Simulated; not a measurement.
# How long does CCSD(T) take for C2H5AlO?

C2H5AlO has 9 atoms, and is taken here as neutral and with spin multiplicity 1. A run at the CCSD(T)/def2-TZVPP level (205 basis functions) finished in 73 s, on 2 threads of an Arm Neoverse V1. Every run below took under five minutes.

Neighbour distances include: Al–C 1.97 Å, C–O 1.33 Å, C–C 1.49 Å, Al–H 1.62 Å. Single points, computed with an electronic-structure code. Settings: def2-TZVPP (205 functions). Each one ran with 2 threads of an Arm Neoverse V1.

| Method | Energy (hartree) | Correlation energy (hartree) | HOMO–LUMO gap (eV) | Wall time | Notes |
| --- | --- | --- | --- | --- | --- |
| PBE-D4 | −396.53610 | – | – | 2.4 s |  |
| r²SCAN-D4 | −396.73681 | – | – | 4.5 s |  |
| B3LYP-D4 | −396.88821 | – | – | 2.9 s |  |
| PBE0-D4 | −396.55916 | – | 3.12 | 3.2 s |  |
| ωB97M-V | −396.76020 | – | – | 10 s |  |
| CCSD(T) | −396.10453 | −0.71556 | – | 73 s | 8 frozen orbitals |

With matching settings and hardware, r²SCAN-D4 took about 1.9 times as long as PBE-D4, ωB97M-V about 4.2 times and CCSD(T) about 30 times.

The CCSD(T) run was launched with `dft run in.yaml --threads 2 --pin off --events-out ev --progress --plain --max-ram 4352MiB`.

Each time is the wall time of a single run on a shared host, where other jobs can slow it. The program was a development build of December 2026, and later builds may differ in speed. Unless noted, its times include a search for a lower state from other starts. Results belong to these settings; their convergence is not shown here.
